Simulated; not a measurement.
# B3P2 at 9 levels of theory: results, times and hardware

B3P2 has 5 atoms, and is taken here with a charge of +1 and with spin multiplicity 5, which need not be its ground state. A run at the CCSD(T)/def2-TZVPP level (177 basis functions) needed 18 s, on 4 threads of an AMD EPYC 9R45 (Zen 5), building on an earlier run. Every run below took under a minute.

Neighbour distances: P–P 2.24 Å, B–P 1.83 Å, B–B 1.61 to 1.72 Å. Single points, run with an electronic-structure code. Settings: unrestricted; no search from other starts. Each one ran with 4 threads of an AMD EPYC 9R45 (Zen 5).

| Method | Basis | Energy (hartree) | Correlation energy (hartree) | Wall time | Notes |
| --- | --- | --- | --- | --- | --- |
| PBE-D4 | def2-TZVP (167 functions) | −756.36908 | – | 0.75 s | started from an earlier run |
| B97M-V | def2-TZVP (167 functions) | −756.65232 | – | 2.0 s | started from an earlier run |
| r²SCAN-D4 | def2-TZVP (167 functions) | −756.69287 | – | 1.4 s | started from an earlier run |
| HF | 6-31G (53 functions) | −754.87660 | – | 0.30 s |  |
| B3LYP-D4 | 6-31G (53 functions) | −756.65772 | – | 0.35 s |  |
| PBE0-D4 | def2-TZVP (167 functions) | −756.41978 | – | 1.1 s | started from an earlier run |
| PBE-QIDH | def2-TZVP (167 functions) | −756.20502 | – | 2.0 s | 13 frozen orbitals; started from an earlier run |
| MP2 | def2-TZVP (167 functions) | −755.55148 | −0.47903 | 0.90 s | 13 frozen orbitals; started from an earlier run |
| CCSD(T) | def2-TZVPP (177 functions) | −755.64059 | −0.56799 | 18 s | 13 frozen orbitals; started from an earlier run |

No ratio to PBE-D4/def2-TZVP is drawn for the higher levels, because of different settings or a start from an earlier run. ⟨S²⟩ of the unrestricted determinant reaches 6.19, against 6.00 for a pure spin state. The T1 diagnostic reaches 0.063, so coupled cluster is less dependable here than usual.

The CCSD(T)/def2-TZVPP run was launched with `dft run in.yaml --threads 4 --pin off --events-out ev --progress --plain --max-ram 4787MiB`.

Times are wall-clock times, each measured once on a shared host, where other jobs can slow it. The program was a development build of December 2026, and later builds may differ in speed. The results hold for the settings shown, and need not be converged.
